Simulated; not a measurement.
# CHBBrCl: results and run times by method

CHBBrCl (SMILES ClB=CBr) has 5 atoms, and is taken here as neutral and with spin multiplicity 1. A run at the CCSD(T)/def2-TZVP level (153 basis functions) took 70 s, on 1 thread of an Arm Neoverse V1. Every run below took under five minutes.

Neighbour distances: C–Br 1.90 Å, B–Cl 1.68 Å, B–C 1.39 Å, C–H 1.09 Å. Single points, computed with an electronic-structure code. Each one ran with 1 thread of an Arm Neoverse V1.
- PBE0 (def2-TZVPD, 186 functions; also forces): 11 s; energy −3097.38777 hartree, HOMO–LUMO gap 4.20 eV, dipole 1.98 D
- CCSD(T) (def2-TZVP, 153 functions; 16 frozen orbitals): 70 s; energy −3095.81883 hartree, correlation energy −0.76585 hartree

No cost ratio is given, since the runs differ in settings.

Another geometry was used too. Neighbour distances: C–Br 1.93 Å, B–Cl 1.63 Å, B–C 1.39 Å, C–H 1.08 Å. Single point, run with an electronic-structure code. Settings: def2-SVP (83 functions); no search from other starts. r²SCAN-D4 took 2.4 s on 1 thread of an Arm Neoverse V1. Result: energy −3097.29874 hartree.

The CCSD(T)/def2-TZVP run was launched with `dft run input.yaml --threads 1 --pin off --max-ram 2610MiB --events-out events.jsonl --progress --plain --runs-dir runs`.

Times are wall-clock times, each measured once on a host shared with other jobs, which makes it rough. The times of the program are those of a development build of December 2026. Unless noted, its times include a search for a lower state from other starts. The results hold for the settings shown, and need not be converged.
